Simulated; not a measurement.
Timings for CsLi2GaN2: PBE and r²SCAN

The system is a crystal of composition CsLi2GaN2. A run at the r²SCAN level (6 atoms, 12×12×4 k mesh) needed 12 s, on 1 thread of an AMD EPYC 9R45 (Zen 5). Every run below took under a minute.

Cell: 6 atoms, space group P3m1, edges of 3.487, 3.487 and 9.287 Å, angles of 90°, 90° and 120°, 16.30 Å³ per atom. Single points with forces and stress, run with an electronic-structure code. Settings: a 12×12×4 k mesh; no spin polarisation. Each run used 1 thread of an AMD EPYC 9R45 (Zen 5).

Method  Basis        Gap (eV)  Pressure (GPa)  Largest force (eV/Å)  Wall time  Notes
PBE     PAW, 420 eV  none      0.0             0.003                 48 s       also bands on a path, DOS, Bader charges, populations and fields on a grid
r²SCAN  PAW, 500 eV  0.25      −1.9            0.361                 12 s

No ratio is drawn from the two times, since the runs differ in settings.

The r²SCAN run was launched with:
    dft run input.yaml --threads 1 --pin off --max-ram 2560MiB --backend cpu --events-out ev --progress --plain --runs-dir out

Times are wall-clock times, each measured once on a host shared with other jobs, which makes it rough. The program was a development build of December 2026, and later builds may differ in speed. Gaps are read on the k mesh, which can miss the band edges. Results belong to these settings; their convergence is not shown here.
